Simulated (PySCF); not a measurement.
# C5H17GeNO2: results and run times by method

C5H17GeNO2 (SMILES CN(C)C.C[O][GeH2][O]C) has 26 atoms, and is taken here as neutral and with spin multiplicity 1. A run at the ωB97X-D3(BJ)/ma-def2-SVP level (265 basis functions) finished in 42 s in PySCF, on 1 thread of an Arm Neoverse V1.

Neighbour distances include: Ge–O 1.79 to 1.83 Å, C–O 1.39 to 1.40 Å, C–N 1.45 Å, Ge–H 1.55 Å. No bond of normal length joins C2H8GeO2 and C3H9N, which come within 2.41 Å. Single points, computed with PySCF 2.14.0 (with in-house routines). Settings: density fitting. Each one ran with 1 thread of an Arm Neoverse V1.

| Method | Basis | Energy (hartree) | HOMO–LUMO gap (eV) | Dipole (D) | Wall time |
| --- | --- | --- | --- | --- | --- |
| M06 | def2-SV(P) (178 functions) | −2482.04345 | 7.89 | 3.40 | 38 s |
| ωB97X-D3(BJ) | ma-def2-SVP (265 functions) | −2482.55471 | 10.81 | 3.47 | 42 s |

No cost ratio is given, since the runs differ in settings.

Times are wall-clock times, each measured once on a host shared with other jobs, which makes it rough. Results belong to these settings; their convergence is not shown here.
